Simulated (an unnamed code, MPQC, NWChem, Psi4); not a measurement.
# Timings for Be2H4: PBE, CCSD(T) and more

Be2H4 has 6 atoms, and is taken here as neutral and with spin multiplicity 1.

Neighbour distances: Be–Be 2.04 Å, Be–H 1.29 to 1.48 Å. Single points, run with the unnamed code. Settings: STO-3G (14 functions). Hardware for each run: 1 thread of an Arm Neoverse V1.

| Method | Energy (hartree) | Correlation energy (hartree) | Wall time | Notes |
| --- | --- | --- | --- | --- |
| PBE | −31.36228 | – | 0.87 s |  |
| revPBE | −31.43909 | – | 0.87 s |  |
| r²SCAN | −31.41831 | – | 1.9 s |  |
| HF | −31.15332 | – | 0.08 s |  |
| HSE06 | −31.38071 | – | 1.1 s |  |
| PBE0 | −31.38495 | – | 0.87 s |  |
| ωB97M-V | −31.42169 | – | 14 s |  |
| B2PLYP | −31.37475 | – | 1.3 s | no frozen orbitals |
| MP2 | −31.20536 | −0.05204 | 0.08 s | no frozen orbitals |
| RPA@PBE | −31.27824 | −0.12919 | 1.3 s | no frozen orbitals |
| CCSD(T) | −31.22703 | −0.07371 | 0.12 s | no frozen orbitals |
| CCSDT | −31.22736 | −0.07404 | 0.34 s | no frozen orbitals |
| CCSDT(Q) | −31.22738 | −0.07406 | 0.36 s | no frozen orbitals |
| CCSDTQ | −31.22739 | −0.07407 | 4.2 s | no frozen orbitals |
| full CI | −31.22739 | – | 45 s | no frozen orbitals |

With matching settings and hardware, ωB97M-V took about 7.4 times as long as r²SCAN, B2PLYP about 0.68 times and full CI about 24 times. A ratio under one can come from fewer iterations or a quieter host. No ratio to r²SCAN is drawn for some of the others, because of different settings or a very short run. CCSDTQ lies 0.36 millihartree below CCSD(T).

The geometry is the same as above. Single points, computed with Psi4 1.11.

| Method | Basis | Energy (hartree) | Correlation energy (hartree) | HOMO–LUMO gap (eV) | Dipole (D) | Hardware | Notes |
| --- | --- | --- | --- | --- | --- | --- | --- |
| B3LYP | 6-31G* (38 functions) | −31.88413 | – | 6.26 | 0.02 | 1 thread, Intel Xeon 6975P-C (Granite Rapids) | Cartesian functions |
| DSD-PBEP86 | cc-pVTZ (116 functions) | −31.78409 | – | – | – | 1 thread, Intel Xeon Platinum 8259CL (Cascade Lake) | no frozen orbitals; density fitting for correlation |
| MP4 | cc-pwCVDZ (56 functions) | −31.72877 | −0.14720 | – | – | 1 thread, Intel Xeon 6975P-C (Granite Rapids) | 2 frozen orbitals; ZORA |

No ratio to B3LYP/6-31G* is drawn for DSD-PBEP86/cc-pVTZ or MP4/cc-pwCVDZ, since the runs differ in hardware or settings.

The geometry is the same as above. Single points with forces, computed with MPQC 2.3.1. Settings: started from an earlier run. Each run used 1 thread of an AMD EPYC 7R43 (Zen 3).

| Method | Basis | Energy (hartree) | Correlation energy (hartree) | HOMO–LUMO gap (eV) |
| --- | --- | --- | --- | --- |
| PBE | def2-SVPD (56 functions) | −31.74781 | – | 4.27 |
| B3LYP | 6-31G* (36 functions) | −31.88348 | – | 6.26 |
| MP2 | def2-SVPD (56 functions) | −31.65079 | −0.10799 | – |

No ratio to PBE/def2-SVPD is drawn for B3LYP/6-31G* or MP2/def2-SVPD, because of different settings or a start from an earlier run.

The geometry is the same as above. Single points, run with NWChem 7.3.0. Each one ran with 1 thread of an AMD EPYC 9R45 (Zen 5).

| Method | Basis | Energy (hartree) | Correlation energy (hartree) | HOMO–LUMO gap (eV) | Dipole (D) | Notes |
| --- | --- | --- | --- | --- | --- | --- |
| PBE | def2-SVPD (56 functions) | −31.74781 | – | – | – | also forces |
| B3LYP | 6-31G* (38 functions) | −31.88413 | – | 6.26 | 0.02 | Cartesian functions; also forces |
| MP2 | def2-SVPD (56 functions) | −31.65079 | −0.10799 | – | – | also forces |
| CCSD(T) | aug-cc-pVDZ (82 functions) | −31.73167 | −0.15630 | – | – |  |

No ratio to PBE/def2-SVPD is drawn for B3LYP/6-31G*, MP2/def2-SVPD or CCSD(T)/aug-cc-pVDZ, since the runs differ in settings.

The CCSD(T)/aug-cc-pVDZ run was launched with `nwchem be2h4.nw > be2h4.out`.

Each time is the wall time of a single run on a shared host, where other jobs can slow it. The unnamed code was a development build of December 2026, and later builds may differ in speed. Unless noted, its times include a search for a lower state from other starts. The results hold for the settings shown, and need not be converged.
